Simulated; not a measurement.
The cost of calculations on Be5Co

The system is a crystal of composition Be5Co. A run at the r²SCAN level (6 atoms, 10×10×10 k mesh) needed 97 s, on 2 threads of an Arm Neoverse N1. Every run below took under five minutes.

Cell: 6 atoms, space group F-43m, edges of 4.078 Å, angles of 60°, 8.00 Å³ per atom. Single points with forces and stress, computed with an electronic-structure code. Settings: a 10×10×10 k mesh; no spin polarisation.

Method  Basis        Gap (eV)  Pressure (GPa)  Largest force (eV/Å)  Wall time  Hardware                    Notes
PBE     PAW, 420 eV  none      1.2             0.011                 7.2 s      1 thread, Arm Neoverse V1   also populations
r²SCAN  PAW, 500 eV  none      −0.5            0.057                 97 s       2 threads, Arm Neoverse N1  also Bader charges and fields on a grid

No cost ratio is given, since the runs differ in hardware and settings.

The r²SCAN run was launched with:
    dft run input.yaml --threads 2 --pin off --max-ram 4096MiB --backend cpu --events-out ev --progress --plain --runs-dir out

Each time is the wall time of a single run on a host shared with other jobs, which makes it rough. The times of the program are those of a development build of December 2026. The results hold for the settings shown, and need not be converged.
